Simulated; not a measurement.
VH3: results and run times by method

The system is a crystal of composition VH3. A run at the r²SCAN level (8 atoms, 12×12×12 k mesh) finished in 2.6 min, on 1 thread of an Intel Xeon Platinum 8259CL (Cascade Lake).

Cell: 8 atoms, space group P6_3/m, edges of 4.574, 4.574 and 2.685 Å, angles of 90°, 90° and 120°, 6.08 Å³ per atom. Single points with forces, stress, bands on a path, DOS, Bader charges, populations and fields on a grid, computed with an electronic-structure code. Settings: a 12×12×12 k mesh; no spin polarisation. Each run used 1 thread of an Intel Xeon Platinum 8259CL (Cascade Lake).

Method  Basis        Gap (eV)  Pressure (GPa)  Largest force (eV/Å)  Wall time
PBE     PAW, 420 eV  none      0.0             0.000                 1.8 min
r²SCAN  PAW, 500 eV  none      −2.5            0.105                 2.6 min

No ratio is drawn from the two times, since the runs differ in settings.

The r²SCAN run was launched with:
    dft run input.yaml --threads 1 --pin off --max-ram 2560MiB --backend cpu --events-out ev --progress --plain --runs-dir out

Each time is the wall time of a single run on a host shared with other jobs, which makes it rough. The times of the program are those of a development build of December 2026. Results belong to these settings; their convergence is not shown here.
